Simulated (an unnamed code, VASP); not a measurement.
# The cost of calculations on IrAg

The system is a crystal of composition IrAg. A run at the r²SCAN level (2 atoms, 10×10×10 k mesh) finished in 61 s in VASP, with 1 MPI rank on an Intel Xeon Platinum 8488C (Sapphire Rapids).

Starting cell: 2 atoms, space group Pm-3m, edges of 3.235 Å, angles of 90°, 16.92 Å³ per atom. Relaxation of cell and atoms, run with the unnamed code. Settings: plane waves to 420 eV with PAW; a 6×6×6 k mesh; no spin polarisation; PBE. Result: relaxed volume 15.98 Å³/atom, no gap.

Another cell: 2 atoms, space group Pm-3m, edges of 3.200 Å, angles of 90°, 16.39 Å³ per atom. Single point with populations, computed with VASP 6.6.1. Settings: plane waves to 520 eV with PAW (Ag, Ir); a 10×10×10 k mesh; no spin polarisation. r²SCAN took 61 s with 1 MPI rank on an Intel Xeon Platinum 8488C (Sapphire Rapids). Result: no gap, pressure −8.3 GPa.

The time of r²SCAN includes a first step with PBE, which took 25 s.

Each step of the r²SCAN run was launched with `mpirun -np 1 vasp_std > vasp.out`.

Each time is the wall time of a single run on a shared host, where other jobs can slow it. Results belong to these settings; their convergence is not shown here.
